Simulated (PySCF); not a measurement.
# C6H10Se at 2 levels of theory: results, times and hardware

C6H10Se (SMILES C=CCC1([SeH])CC1) has 17 atoms, and is taken here as neutral and with spin multiplicity 1. A TDDFT calculation at the PBE0/def2-SVPD level (241 basis functions) finished in 84 s in PySCF, on 1 thread of an Intel Xeon Platinum 8259CL (Cascade Lake).

Neighbour distances: C–Se 1.97 Å, C–C 1.32 to 1.52 Å, Se–H 1.45 Å, C–H 1.08 to 1.09 Å. TDDFT calculations with polarisability and fields on a grid, run with PySCF 2.14.0 (with in-house routines). Settings: density fitting. Hardware for each run: 1 thread of an Intel Xeon Platinum 8259CL (Cascade Lake).
- PBE0 (def2-SVPD, 241 functions; 6 singlets and 2 triplets): 84 s; lowest singlet excitation 4.85 eV, HOMO–LUMO gap 6.37 eV
- WP04 (6-31G, 101 functions; 6 singlets): 39 s; lowest singlet excitation 5.10 eV, HOMO–LUMO gap 5.74 eV

No cost ratio is given, since the runs differ in settings.

Times are wall-clock times, each measured once on a host shared with other jobs, which makes it rough. Results belong to these settings; their convergence is not shown here.
